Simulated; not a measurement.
# What PBE and CCSD(T) cost for SiNH2Te

SiNH2Te has 5 atoms, and is taken here with a charge of −1 and with spin multiplicity 1. A run at the CCSD(T)/def2-TZVPPD level (178 basis functions) needed 2.0 min, on 2 threads of an Arm Neoverse N1. Every run below took under five minutes.

Neighbour distances include: Si–Te 2.60 Å, N–Te 2.14 Å, Si–N 1.80 Å, Si–H 1.56 Å. Single points, run with an electronic-structure code. Settings: def2-TZVPPD (178 functions); core potential. Each run used 2 threads of an Arm Neoverse N1.

| Method | Energy (hartree) | Correlation energy (hartree) | HOMO–LUMO gap (eV) | Wall time | Notes |
| --- | --- | --- | --- | --- | --- |
| PBE-D4 | −613.33153 | – | – | 3.7 s |  |
| r²SCAN-D4 | −613.58853 | – | – | 8.0 s |  |
| B3LYP-D4 | −613.66107 | – | – | 6.0 s |  |
| PBE0-D4 | −613.36977 | – | 3.66 | 5.5 s |  |
| ωB97M-V | −613.47294 | – | – | 20 s |  |
| CCSD(T) | −612.40977 | −0.82689 | – | 2.0 min | 10 frozen orbitals |

On like hardware and at like settings, r²SCAN-D4 took about 2.2 times as long as PBE-D4, ωB97M-V about 5.5 times and CCSD(T) about 33 times.

The CCSD(T) run was launched with `dft run in.yaml --threads 2 --pin off --events-out ev --progress --plain --max-ram 4352MiB`.

Times are wall-clock times, each measured once on a shared host, where other jobs can slow it. The program was a development build of December 2026, and later builds may differ in speed. Unless noted, its times include a search for a lower state from other starts. Results belong to these settings; their convergence is not shown here.
